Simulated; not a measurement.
# What PBE and CCSDT(Q) cost for AsH4

AsH4 has 5 atoms, and is taken here with a charge of −1 and with spin multiplicity 1. A run at the CCSDT(Q)/aug-cc-pVDZ level (72 basis functions) took 3.1 min, on 1 thread of an Arm Neoverse V1.

Neighbour distances: As–H 1.67 Å. Single points, computed with an electronic-structure code.

| Method | Basis | Energy (hartree) | Correlation energy (hartree) | Wall time | Hardware | Notes |
| --- | --- | --- | --- | --- | --- | --- |
| PBE | aug-cc-pVDZ (72 functions) | −2237.77764 | – | 17 s | 1 thread, Arm Neoverse V1 | unrestricted |
| r²SCAN | aug-cc-pVDZ (72 functions) | −2238.10624 | – | 32 s | 1 thread, Arm Neoverse V1 | unrestricted; also forces |
| HF | aug-cc-pVDZ (72 functions) | −2236.33141 | – | 11 s | 1 thread, Arm Neoverse V1 | unrestricted |
| B3LYP | aug-cc-pVDZ (72 functions) | −2238.16926 | – | 18 s | 1 thread, Arm Neoverse V1 | unrestricted |
| CAM-B3LYP | aug-cc-pVDZ (72 functions) | −2238.23088 | – | 14 s | 1 thread, Arm Neoverse V1 | unrestricted |
| ωB97M-V | aug-cc-pVDZ (72 functions) | −2237.96014 | – | 41 s | 1 thread, Arm Neoverse V1 | unrestricted; also forces |
| PBE-QIDH | aug-cc-pVDZ (72 functions) | −2237.45207 | – | 14 s | 1 thread, Arm Neoverse V1 | 14 frozen orbitals; unrestricted |
| MP2 | def2-SVP (52 functions) | −2236.36968 | −0.30634 | 1.1 s | 1 thread, Arm Neoverse V1 | no frozen orbitals; unrestricted |
| RPA@PBE | aug-cc-pVDZ (72 functions) | −2236.64428 | −0.33894 | 22 s | 1 thread, Arm Neoverse V1 | 14 frozen orbitals; unrestricted |
| FIC-NEVPT4(SD)(2,3) | STO-3G (22 functions) | −2211.22954 | – | 1.6 s | 1 thread, Arm Neoverse V1 | frozen core |
| CCSD(T) | aug-cc-pVDZ (72 functions) | −2236.53927 | −0.20786 | 55 s | 1 thread, Arm Neoverse V1 | 14 frozen orbitals; unrestricted; also forces |
| CCSD(T) | aug-cc-pVTZ (151 functions) | −2236.64778 | −0.24180 | 28 s | 1 × NVIDIA H100 + 2 threads, AMD EPYC 7R13 (Zen 3) | 14 frozen orbitals; unrestricted; also forces |
| CCSDT | 6-31G (37 functions) | −2236.08013 | −0.12744 | 1.4 s | 1 thread, Arm Neoverse V1 | 14 frozen orbitals |
| CCSDT(Q) | aug-cc-pVDZ (72 functions) | −2236.54308 | −0.21167 | 3.1 min | 1 thread, Arm Neoverse V1 | 14 frozen orbitals; unrestricted |

No ratio to PBE/aug-cc-pVDZ is drawn for the higher levels, because of different hardware or settings or searches for a lower state. The highest filled level lies above zero in at least one run, where the extra charge is then held only by the finite basis. ⟨S²⟩ of the unrestricted determinant reaches 0.92, against 0.00 for a pure spin state. CCSDT(Q)/aug-cc-pVDZ lies 3.81 millihartree below CCSD(T)/aug-cc-pVDZ. The T1 diagnostic reaches 0.097, so coupled cluster is less dependable here than usual.

The CCSDT(Q)/aug-cc-pVDZ run was launched with `dft run in.yaml --threads 1 --pin off --events-out ev --progress --plain --max-ram 2393MiB`.

Each time is the wall time of a single run on a host shared with other jobs, which makes it rough. Other jobs may have used the GPU too. The program was a development build of December 2026, and later builds may differ in speed. Unless noted, its times include a search for a lower state from other starts. Results belong to these settings; their convergence is not shown here.
